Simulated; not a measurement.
Timings for AsP2: PBE, PBE0 and more

AsP2 has 3 atoms, and is taken here with a charge of +1 and with spin multiplicity 3, which need not be its ground state. A run at the PBE0-D4/def2-TZVP level (122 basis functions) took 2.7 s, on 4 threads of an Arm Neoverse V1. Every run below took under ten seconds.

Neighbour distances: As–P 2.27 to 2.37 Å, P–P 2.05 Å. Single points, computed with an electronic-structure code. Settings: def2-TZVP (122 functions); unrestricted; no search from other starts. Hardware for each run: 4 threads of an Arm Neoverse V1.

Method     Energy (hartree)  Wall time  Notes
PBE-D4     −2917.62693       1.6 s      started from an earlier run
r²SCAN-D4  −2918.19967       4.3 s      started from an earlier run
PBE0-D4    −2917.73438       2.7 s

No ratio to PBE-D4 is drawn for r²SCAN-D4 or PBE0-D4, because of different settings or a start from an earlier run.

The PBE0-D4 run was launched with:
    dft run in.yaml --threads 4 --pin off --events-out ev --progress --plain --max-ram 3916MiB

Times are wall-clock times, each measured once on a host shared with other jobs, which makes it rough. The program was a development build of December 2026, and later builds may differ in speed. The results hold for the settings shown, and need not be converged.
